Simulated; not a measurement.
# How long does r²SCAN take for AlO6?

The system is a crystal of composition AlO6. A run at the r²SCAN level (7 atoms, 6×6×6 k mesh) finished in 7.9 s, on 1 thread of an Intel Xeon Platinum 8488C (Sapphire Rapids).

Cell: 7 atoms, space group R-3m, edges of 4.621 Å, angles of 70.4°, 12.10 Å³ per atom. Single points with forces and stress, run with an electronic-structure code. Settings: a 6×6×6 k mesh; no spin polarisation. Hardware for each run: 1 thread of an Intel Xeon Platinum 8488C (Sapphire Rapids).
- PBE (plane waves to 420 eV with PAW; also bands on a path, DOS, Bader charges, populations and fields on a grid): 87 s; no gap, pressure 0.0 GPa, largest force 0.000 eV/Å
- r²SCAN (plane waves to 500 eV with PAW): 7.9 s; no gap, pressure −4.5 GPa, largest force 0.408 eV/Å

No cost ratio is given, since the runs differ in settings.

The r²SCAN run was launched with `dft run input.yaml --threads 1 --pin off --max-ram 2560MiB --backend cpu --events-out ev --progress --plain --runs-dir out`.

Each time is the wall time of a single run on a shared host, where other jobs can slow it. The program was a development build of December 2026, and later builds may differ in speed. Results belong to these settings; their convergence is not shown here.
